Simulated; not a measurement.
# CH4AlOSi: results and run times by method

CH4AlOSi has 8 atoms, and is taken here as neutral and with spin multiplicity 2. A run at the r²SCAN-D4/def2-SVP level (84 basis functions) took 2.9 s, on 2 threads of an Arm Neoverse V1. Every run below took under ten seconds.

Neighbour distances include: Al–Si 2.55 Å, Si–O 1.67 Å, Al–O 1.72 Å, Si–C 1.90 Å. Single points, run with an electronic-structure code. Settings: unrestricted. Each run used 2 threads of an Arm Neoverse V1.

| Method | Basis | Energy (hartree) | Wall time | Notes |
| --- | --- | --- | --- | --- |
| r²SCAN-D4 | def2-SVP (84 functions) | −647.29430 | 2.9 s | no search from other starts |
| HF | STO-3G (32 functions) | −638.18516 | 0.16 s |  |

No cost ratio is given, since the runs differ in settings.

The r²SCAN-D4/def2-SVP run was launched with `dft run input.yaml --threads 2 --pin off --max-ram 4350MiB --events-out events.jsonl --progress --plain --runs-dir runs`.

Times are wall-clock times, each measured once on a shared host, where other jobs can slow it. The program was a development build of December 2026, and later builds may differ in speed. Unless noted, its times include a search for a lower state from other starts. Results belong to these settings; their convergence is not shown here.
